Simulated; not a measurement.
# C18: results and run times by method

C18 has 18 atoms, and is taken here as neutral and with spin multiplicity 3, which need not be its ground state. A run at the PBE0-D4/def2-SVP level (252 basis functions) took 3.5 min, on 4 threads of an Arm Neoverse V2. Every run below took under five minutes.

Neighbour distances: C–C 1.30 Å. Single points, run with an electronic-structure code. Settings: def2-SVP (252 functions); unrestricted; no search from other starts. Hardware for each run: 4 threads of an Arm Neoverse V2.
- PBE-D4 (started from an earlier run): 65 s; energy −684.03480 hartree
- PBE0-D4: 3.5 min; energy −683.97259 hartree

No ratio is drawn from the two times, since the runs differ in settings.

The PBE0-D4 run was launched with `dft run in.yaml --threads 4 --pin off --events-out ev --progress --plain --max-ram 6963MiB`.

Times are wall-clock times, each measured once on a shared host, where other jobs can slow it. The times of the program are those of a development build of December 2026. Results belong to these settings; their convergence is not shown here.
